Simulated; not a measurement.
AlSi23HO48: results and run times by method

The system is a supercell of composition AlSi23HO48. A run at the HSE06 level (73 atoms, 1×1×1 k mesh) needed 62 s, on 8 threads of an Arm Neoverse V1, building on an earlier run. Every run below took under five minutes.

Cell: 73 atoms, edges of 10.042, 10.042 and 11.019 Å, angles of 90°, 90° and 120°, 13.18 Å³ per atom. Single points with forces, run with an electronic-structure code. Settings: no spin polarisation. Hardware for each run: 8 threads of an Arm Neoverse V1.

Method  Basis                         k mesh         Gap (eV)  Largest force (eV/Å)  Wall time  Notes
PBE     PAW (an earlier set), 420 eV  2×2×2 shifted  5.63      0.028                 44 s       started from an earlier run; also populations and analysis of states
r²SCAN  PAW (an earlier set), 500 eV  1×1×1          5.86      0.413                 9.9 s
HSE06   PAW (an earlier set), 420 eV  1×1×1          7.04      0.553                 62 s       started from an earlier run; also populations and analysis of states

No ratio to PBE is drawn for r²SCAN or HSE06, since the runs differ in settings.

Another structure of this composition, at the start: 73 atoms, edges of 9.832, 9.832 and 10.818 Å, angles of 90°, 90° and 120°, 12.41 Å³ per atom. Relaxations of the atoms, run with an electronic-structure code. Settings: a 1×1×1 k mesh; no spin polarisation.

Method  Basis        Gap (eV)  Wall time  Hardware
PBE     PAW, 420 eV  5.39      59 s       8 threads, Intel Xeon Platinum 8259CL (Cascade Lake)
r²SCAN  PAW, 500 eV  6.13      2.0 min    8 threads, Intel Xeon Platinum 8488C (Sapphire Rapids)

No ratio is drawn from the two times, since the runs differ in hardware and settings.

The HSE06 run was launched with:
    dft run input.yaml --threads 8 --pin off --max-ram 19783MiB --backend cpu --events-out ev --progress --plain --runs-dir out

Times are wall-clock times, each measured once on a host shared with other jobs, which makes it rough. The times of the program are those of a development build of December 2026. Gaps lie between the cell's highest filled and lowest empty level on the k mesh. The 1×1×1 mesh is coarse, and a denser one would cost more. Results belong to these settings; their convergence is not shown here.
